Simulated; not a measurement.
# Ge3H6 at 11 levels of theory: results, times and hardware

Ge3H6 (SMILES [GeH2]1[GeH2][GeH2]1) has 9 atoms, and is taken here as neutral and with spin multiplicity 1. A run at the CCSD(T)/def2-TZVPP level (228 basis functions) finished in 84 s, on 4 threads of an Intel Xeon Platinum 8559C (Emerald Rapids).

Neighbour distances: Ge–Ge 2.43 Å, Ge–H 1.53 Å. Single points, run with an electronic-structure code. Each run used 4 threads of an Intel Xeon Platinum 8559C (Emerald Rapids).

| Method | Basis | Energy (hartree) | Correlation energy (hartree) | HOMO–LUMO gap (eV) | Wall time | Notes |
| --- | --- | --- | --- | --- | --- | --- |
| LDA | def2-TZVPP (228 functions) | −6225.07594 | – | 4.62 | 0.85 s |  |
| BLYP-D4 | def2-TZVPP (228 functions) | −6234.76124 | – | 4.58 | 1.3 s |  |
| B97M-V | def2-TZVPP (228 functions) | −6233.43592 | – | 4.93 | 3.8 s |  |
| r²SCAN-D4 | def2-TZVPP (228 functions) | −6234.57182 | – | 5.01 | 2.7 s | also forces |
| HSE06-D4 | def2-TZVPP (228 functions) | −6233.81655 | – | 5.56 | 2.6 s |  |
| PBE0-D4 | def2-TZVPP (228 functions) | −6233.81600 | – | 6.32 | 2.5 s |  |
| r²SCANh-D4 | def2-TZVPP (228 functions) | −6234.54853 | – | 5.63 | 3.4 s |  |
| B2PLYP | def2-TZVPP (228 functions) | −6233.47952 | – | – | 3.8 s | 27 frozen orbitals |
| MP2 | def2-QZVPP (447 functions) | −6231.25898 | −1.56951 | – | 18 s | 27 frozen orbitals |
| RPA@PBE | def2-TZVPP (228 functions) | −6230.72956 | −1.24857 | – | 2.8 s | 27 frozen orbitals |
| CCSD(T) | def2-TZVPP (228 functions) | −6230.39704 | −0.83305 | – | 84 s | 27 frozen orbitals |

At the same numerical settings on the same kind of machine, B2PLYP/def2-TZVPP took about 2.9 times as long as BLYP-D4/def2-TZVPP, RPA@PBE/def2-TZVPP about 2.1 times and CCSD(T)/def2-TZVPP about 64 times. No ratio to BLYP-D4/def2-TZVPP is drawn for r²SCAN-D4/def2-TZVPP or MP2/def2-QZVPP, since the runs differ in settings.

The CCSD(T)/def2-TZVPP run was launched with `dft run in.yaml --threads 4 --pin off --events-out ev --progress --plain --max-ram 10444MiB`.

Each time is the wall time of a single run on a host shared with other jobs, which makes it rough. The times of the program are those of a development build of December 2026. Unless noted, its times include a search for a lower state from other starts. The results hold for the settings shown, and need not be converged.
